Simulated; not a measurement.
# How long does HSE06 take for LiSi11N16H?

The system is a supercell of composition LiSi11N16H. A run at the HSE06 level (29 atoms, 1×1×1 shifted k mesh) took 29 s, on 8 threads of an Arm Neoverse V2, building on an earlier run. Every run below took under a minute.

Cell: 29 atoms, edges of 7.663, 7.663 and 5.852 Å, angles of 90°, 90° and 120°, 10.26 Å³ per atom. Single points with forces, computed with an electronic-structure code. Settings: a 1×1×1 shifted k mesh; spin-polarised; total moment held. Hardware for each run: 8 threads of an Arm Neoverse V2.

| Method | Basis | Gap (eV) | Largest force (eV/Å) | Net moment (μB) | Wall time | Notes |
| --- | --- | --- | --- | --- | --- | --- |
| PBE | PAW (an earlier set), 550 eV | 0.14 | 0.014 | 2.00 | 3.6 s |  |
| r²SCAN | PAW (an earlier set), 500 eV | 0.27 | 0.623 | 2.00 | 7.2 s |  |
| HSE06 | PAW (an earlier set), 420 eV | 0.91 | 1.229 | 2.00 | 29 s | started from an earlier run; also populations, field gradients and analysis of states |

No ratio to PBE is drawn for r²SCAN or HSE06, since the runs differ in settings. At one k point in this cell, the results of HSE06 may be off.

The HSE06 run was launched with `dft run input.yaml --threads 8 --pin off --max-ram 19783MiB --backend cpu --events-out ev --progress --plain --runs-dir out`.

Times are wall-clock times, each measured once on a shared host, where other jobs can slow it. The times of the program are those of a development build of December 2026. With spin, its times can include a search for a lower state. Gaps lie between the cell's highest filled and lowest empty level on the k mesh. The 1×1×1 mesh is coarse, and a denser one would cost more. Results belong to these settings; their convergence is not shown here.
